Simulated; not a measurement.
# C2H3AuO2: results and run times by method

C2H3AuO2 has 8 atoms, and is taken here with a charge of +1 and with spin multiplicity 2. A run at the PBE0-D4/def2-TZVP level (182 basis functions) needed 6.0 s, on 4 threads of an Arm Neoverse V1, building on an earlier run. Every run below took under ten seconds.

Neighbour distances: Au–O 1.93 Å, Au–C 1.87 Å, C–O 1.14 to 1.40 Å, C–H 1.11 Å. Single points, computed with an electronic-structure code. Settings: def2-TZVP (182 functions); unrestricted; no search from other starts; core potential; started from an earlier run. Hardware for each run: 4 threads of an Arm Neoverse V1.
- PBE-D4: 3.4 s; energy −363.77891 hartree
- r²SCAN-D4: 7.0 s; energy −363.92826 hartree
- PBE0-D4: 6.0 s; energy −363.72171 hartree

No ratio to PBE-D4 is drawn for r²SCAN-D4 or PBE0-D4, because of a start from an earlier run.

The PBE0-D4 run was launched with `dft run in.yaml --threads 4 --pin off --events-out ev --progress --plain --max-ram 3916MiB`.

Times are wall-clock times, each measured once on a shared host, where other jobs can slow it. The program was a development build of December 2026, and later builds may differ in speed. Results belong to these settings; their convergence is not shown here.
